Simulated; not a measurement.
# What r²SCAN and CCSD(T) cost for C4H4BFSe

C4H4BFSe (SMILES Bc1c[se]cc1F) has 11 atoms, and is taken here as neutral and with spin multiplicity 1. A run at the CCSD(T)/def2-SVP level (136 basis functions) took 82 s, on 2 threads of an Intel Xeon at 2.5 GHz (Skylake/Cascade Lake).

Neighbour distances include: C–Se 1.86 to 1.88 Å, C–F 1.33 Å, C–C 1.36 to 1.45 Å, B–C 1.53 Å. Single points, computed with an electronic-structure code. Hardware for each run: 2 threads of an Intel Xeon at 2.5 GHz (Skylake/Cascade Lake).
- MP2 (def2-TZVPP, 290 functions; 15 frozen orbitals): 38 s; energy −2679.07131 hartree, correlation energy −1.24415 hartree
- CCSD(T) (def2-SVP, 136 functions; 15 frozen orbitals): 82 s; energy −2678.29341 hartree, correlation energy −1.08760 hartree

No ratio is drawn from the two times, since the runs differ in settings.

Another geometry was used too. Neighbour distances include: C–Se 1.84 to 1.85 Å, C–F 1.34 Å, C–C 1.36 to 1.43 Å, B–C 1.54 Å. Single point, computed with an electronic-structure code. Settings: def2-SVP (136 functions); no search from other starts. r²SCAN-D4 took 6.3 s on 2 threads of an Intel Xeon at 2.5 GHz (Skylake/Cascade Lake). Result: energy −2680.37817 hartree, HOMO–LUMO gap 3.49 eV.

The CCSD(T)/def2-SVP run was launched with `dft run input.yaml --threads 2 --pin off --max-ram 5220MiB --events-out events.jsonl --progress --plain --runs-dir runs`.

Each time is the wall time of a single run on a shared host, where other jobs can slow it. The times of the program are those of a development build of December 2026. Unless noted, its times include a search for a lower state from other starts. Results belong to these settings; their convergence is not shown here.
